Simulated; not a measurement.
# How long does PBE0 take for Al6N7H20?

Al6N7H20 has 33 atoms, and is taken here with a charge of +1 and with spin multiplicity 3, which need not be its ground state. A run at the PBE0-D4/def2-TZVP level (559 basis functions) needed 7.0 s, on one NVIDIA H100 GPU and 2 threads of an AMD EPYC 7R13 (Zen 3).

Neighbour distances: Al–Al 2.98 Å, Al–N 1.90 to 2.01 Å, Al–H 1.59 to 1.63 Å, N–H 1.03 to 1.04 Å. Single points, run with an electronic-structure code. Settings: def2-TZVP (559 functions); unrestricted; no search from other starts; density fitting. Each run used one NVIDIA H100 GPU and 2 threads of an AMD EPYC 7R13 (Zen 3).
- PBE-D4 (started from an earlier run): 7.0 s; energy −1848.99961 hartree
- CAM-B3LYP (also forces): 14 s; energy −1850.08928 hartree
- PBE0-D4: 7.0 s; energy −1849.14564 hartree

No ratio to PBE-D4 is drawn for CAM-B3LYP or PBE0-D4, since the runs differ in settings.

The PBE0-D4 run was launched with `dft run in.yaml --threads 2 --pin off --events-out ev --progress --plain --max-ram 22528MiB --backend cuda --devices 0, --max-vram 18GiB`.

Each time is the wall time of a single run on a shared host, where other jobs can slow it. Other jobs may have used the GPU too. The program was a development build of December 2026, and later builds may differ in speed. The results hold for the settings shown, and need not be converged.
